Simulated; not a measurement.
# BSiH3OF: results and run times by method

BSiH3OF has 7 atoms, and is taken here with a charge of +1 and with spin multiplicity 1. A run at the CCSD(T)/def2-TZVPP level (177 basis functions) took 28 s, on 2 threads of an Arm Neoverse V2. Every run below took under a minute.

Neighbour distances include: Si–O 1.87 Å, B–O 1.22 Å, Si–H 1.51 Å, F–H 0.93 Å. No bond of normal length joins BSiH2O and HF, which come within 2.14 Å. Single points, computed with an electronic-structure code. Settings: def2-TZVPP (177 functions). Each one ran with 2 threads of an Arm Neoverse V2.

| Method | Energy (hartree) | Correlation energy (hartree) | HOMO–LUMO gap (eV) | Wall time | Notes |
| --- | --- | --- | --- | --- | --- |
| PBE-D4 | −490.67690 | – | – | 1.4 s |  |
| r²SCAN-D4 | −490.91203 | – | – | 2.5 s |  |
| B3LYP-D4 | −491.07931 | – | – | 1.9 s |  |
| PBE0-D4 | −490.70442 | – | 5.09 | 1.8 s |  |
| ωB97M-V | −490.96963 | – | – | 6.0 s |  |
| CCSD(T) | −490.25297 | −0.72313 | – | 28 s | 8 frozen orbitals |

On like hardware and at like settings, r²SCAN-D4 took about 1.8 times as long as PBE-D4, ωB97M-V about 4.5 times and CCSD(T) about 21 times.

The CCSD(T) run was launched with `dft run in.yaml --threads 2 --pin off --events-out ev --progress --plain --max-ram 4352MiB`.

Each time is the wall time of a single run on a host shared with other jobs, which makes it rough. The program was a development build of December 2026, and later builds may differ in speed. Unless noted, its times include a search for a lower state from other starts. Results belong to these settings; their convergence is not shown here.
